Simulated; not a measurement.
# NaSi26C26 at 3 levels of theory: results, times and hardware

The system is a supercell of composition NaSi26C26 with a charge of +1 per cell. A run at the HSE06 level (53 atoms, 1×1×1 shifted k mesh) took 1.7 min, on 8 threads of an Arm Neoverse V1, building on an earlier run. Every run below took under five minutes.

Cell: 53 atoms, edges of 9.291 Å, angles of 60°, 10.70 Å³ per atom. Single points with forces, run with an electronic-structure code. Settings: spin-polarised; total moment held. Each one ran with 8 threads of an Arm Neoverse V1.
- PBE (plane waves to 420 eV with PAW (an earlier set); 2×2×2 shifted mesh; started from an earlier run; also populations, field gradients and analysis of states): 17 s; gap 0.17 eV, largest force 0.009 eV/Å, net moment 2.00 μB
- r²SCAN (plane waves to 500 eV with PAW (an earlier set); 2×2×2 shifted mesh): 56 s; gap 0.54 eV, largest force 0.096 eV/Å, net moment 2.00 μB
- HSE06 (plane waves to 420 eV with PAW (an earlier set); 1×1×1 shifted mesh; started from an earlier run; also populations, field gradients and analysis of states): 1.7 min; largest force 0.536 eV/Å

No ratio to PBE is drawn for r²SCAN or HSE06, since the runs differ in settings. At one k point in this cell, the results of HSE06 may be off.

The HSE06 run was launched with `dft run input.yaml --threads 8 --pin off --max-ram 18841MiB --backend cpu --events-out ev --progress --plain --runs-dir out`.

Each time is the wall time of a single run on a shared host, where other jobs can slow it. The times of the program are those of a development build of December 2026. With spin, its times can include a search for a lower state. Gaps lie between the cell's highest filled and lowest empty level on the k mesh. The 1×1×1 mesh is coarse, and a denser one would cost more. The results hold for the settings shown, and need not be converged.
